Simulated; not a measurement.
# Si2HClF at 4 levels of theory: results, times and hardware

Si2HClF (SMILES F[Si]=[SiH]Cl) has 5 atoms, and is taken here as neutral and with spin multiplicity 2. A run at the CCSD(T)/def2-SVP level (73 basis functions) finished in 7.5 s, on 2 threads of an Intel Xeon Platinum 8259CL (Cascade Lake). Every run below took under a minute.

Neighbour distances: Si–Cl 2.09 Å, Si–Si 2.39 Å, Si–F 1.64 Å, Si–H 1.49 Å. Single points, run with an electronic-structure code. Settings: unrestricted. Each one ran with 2 threads of an Intel Xeon Platinum 8259CL (Cascade Lake).

| Method | Basis | Energy (hartree) | Correlation energy (hartree) | Dipole (D) | Wall time | Notes |
| --- | --- | --- | --- | --- | --- | --- |
| PBE0 | def2-TZVPD (181 functions) | −1139.24366 | – | 0.24 | 9.9 s | also forces |
| MP2 | def2-TZVPP (171 functions) | −1138.11759 | −0.62013 | – | 8.1 s | 16 frozen orbitals |
| CCSD(T) | def2-SVP (73 functions) | −1137.51884 | −0.52144 | – | 7.5 s | 16 frozen orbitals |

No ratio to PBE0/def2-TZVPD is drawn for MP2/def2-TZVPP or CCSD(T)/def2-SVP, since the runs differ in settings. ⟨S²⟩ of the unrestricted determinant reaches 1.05, against 0.75 for a pure spin state.

Another geometry was used too. Neighbour distances: Si–Cl 2.08 Å, Si–Si 2.22 Å, Si–F 1.66 Å, Si–H 1.48 Å. Single point, run with an electronic-structure code. Settings: def2-SVP (73 functions); unrestricted; no search from other starts. r²SCAN-D4 took 1.9 s on 2 threads of an Intel Xeon Platinum 8259CL (Cascade Lake). Result: energy −1139.10887 hartree.

The CCSD(T)/def2-SVP run was launched with `dft run input.yaml --threads 2 --pin off --max-ram 4350MiB --events-out events.jsonl --progress --plain --runs-dir runs`.

Each time is the wall time of a single run on a host shared with other jobs, which makes it rough. The program was a development build of December 2026, and later builds may differ in speed. Unless noted, its times include a search for a lower state from other starts. The results hold for the settings shown, and need not be converged.
